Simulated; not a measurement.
# How long does CCSD(T) take for GeH2OBr?

GeH2OBr has 5 atoms, and is taken here with a charge of +1 and with spin multiplicity 1. A run at the CCSD(T)/def2-TZVPP level (155 basis functions) finished in 22 s, on 2 threads of an Arm Neoverse V2.

Neighbour distances: Ge–Br 2.55 Å, Ge–O 1.60 Å, Br–H 1.44 Å, Ge–H 1.52 Å. Single points, computed with an electronic-structure code. Settings: def2-TZVPP (155 functions). Each run used 2 threads of an Arm Neoverse V2.
- PBE-D4: 1.7 s; energy −4726.51122 hartree
- r²SCAN-D4: 4.2 s; energy −4727.21795 hartree
- B3LYP-D4: 3.0 s; energy −4727.35514 hartree
- PBE0-D4: 2.8 s; energy −4726.63559 hartree, HOMO–LUMO gap 6.28 eV
- ωB97M-V: 9.5 s; energy −4726.98795 hartree
- CCSD(T) (19 frozen orbitals): 22 s; energy −4724.30311 hartree, correlation energy −0.80451 hartree

On like hardware and at like settings, r²SCAN-D4 took about 2.5 times as long as PBE-D4, ωB97M-V about 5.6 times and CCSD(T) about 13 times.

The CCSD(T) run was launched with `dft run in.yaml --threads 2 --pin off --events-out ev --progress --plain --max-ram 4352MiB`.

Times are wall-clock times, each measured once on a host shared with other jobs, which makes it rough. The program was a development build of December 2026, and later builds may differ in speed. Unless noted, its times include a search for a lower state from other starts. Results belong to these settings; their convergence is not shown here.
